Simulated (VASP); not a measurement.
# Al4BSbP2: results and run times by method

The system is a crystal of composition Al4BSbP2. A run at the r²SCAN level (8 atoms, 6×6×6 k mesh) needed 6.7 min in VASP, with 1 MPI rank on an AMD EPYC (Zen 5). Every run below took under ten minutes.

Cell: 8 atoms, space group P-42m, edges of 5.327, 5.327 and 5.908 Å, angles of 90°, 20.95 Å³ per atom. Single points with forces and stress, run with VASP 6.6.1. Settings: a 6×6×6 k mesh; no spin polarisation.
- PBE (plane waves to 520 eV with PAW (Al, B, P, Sb)): 1.7 min with 1 MPI rank on an Intel Xeon; no gap, pressure 0.0 GPa, largest force 0.035 eV/Å
- r²SCAN (plane waves to 550 eV with PAW (Al, B, P, Sb)): 6.7 min with 1 MPI rank on an AMD EPYC (Zen 5); no gap, pressure −1.2 GPa, largest force 0.142 eV/Å

No cost ratio is given, since the runs differ in hardware and settings. The time of r²SCAN includes a first step with PBE, which took 1.9 min.

Each step of the r²SCAN run was launched with `mpirun -np 1 vasp_std > vasp.out`.

Each time is the wall time of a single run on a host shared with other jobs, which makes it rough. Results belong to these settings; their convergence is not shown here.
